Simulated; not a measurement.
# What PBE and r²SCAN cost for Cu3SnO8

The system is a crystal of composition Cu3SnO8. A relaxation of cell and atoms at the r²SCAN level (12 atoms, 8×8×8 k mesh) needed 3.6 min, on 2 threads of an Intel Xeon 6975P-C (Granite Rapids).

Starting cell: 12 atoms, space group Immm, edges of 5.370 Å, angles of 108.2°, 108.2° and 111.9°, 9.92 Å³ per atom. Relaxation of cell and atoms, computed with an electronic-structure code. Further output: fields on a grid. Settings: plane waves to 500 eV with PAW; an 8×8×8 k mesh; no spin polarisation. r²SCAN took 3.6 min on 2 threads of an Intel Xeon 6975P-C (Granite Rapids). Result: relaxed volume 10.15 Å³/atom, no gap.

Starting cell: 12 atoms, space group Immm, edges of 5.461 Å, angles of 108.1°, 108.1° and 112.2°, 10.43 Å³ per atom. Relaxation of cell and atoms, run with an electronic-structure code. Settings: plane waves to 420 eV with PAW; an 8×8×8 k mesh; no spin polarisation. PBE took 5.6 min on 2 threads of an Arm Neoverse V1. Result: relaxed volume 10.71 Å³/atom, no gap.

The r²SCAN run was launched with `dft run input.yaml --threads 2 --pin off --max-ram 5120MiB --backend cpu --events-out ev --progress --plain --runs-dir out`.

Each time is the wall time of a single run on a shared host, where other jobs can slow it. The program was a development build of December 2026, and later builds may differ in speed. The results hold for the settings shown, and need not be converged.
